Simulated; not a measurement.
# Timings for LiBeB3H4: HF and r²SCAN

LiBeB3H4 has 9 atoms, and is taken here as neutral and with spin multiplicity 1. A run at the r²SCAN-D4/def2-SVP level (80 basis functions) needed 1.2 s, on 2 threads of an Arm Neoverse V2. Every run below took under ten seconds.

Neighbour distances include: B–B 1.50 to 1.75 Å, Be–B 1.97 to 2.17 Å, Li–B 2.07 Å, Li–Be 2.43 Å. Single points, run with an electronic-structure code. Each one ran with 2 threads of an Arm Neoverse V2.
- r²SCAN-D4 (def2-SVP, 80 functions; no search from other starts): 1.2 s; energy −98.99586 hartree
- HF (STO-3G, 29 functions): 0.10 s; energy −97.08342 hartree

No ratio is drawn from the two times, since the runs differ in settings.

The r²SCAN-D4/def2-SVP run was launched with `dft run input.yaml --threads 2 --pin off --max-ram 4350MiB --events-out events.jsonl --progress --plain --runs-dir runs`.

Each time is the wall time of a single run on a host shared with other jobs, which makes it rough. The times of the program are those of a development build of December 2026. Unless noted, its times include a search for a lower state from other starts. The results hold for the settings shown, and need not be converged.
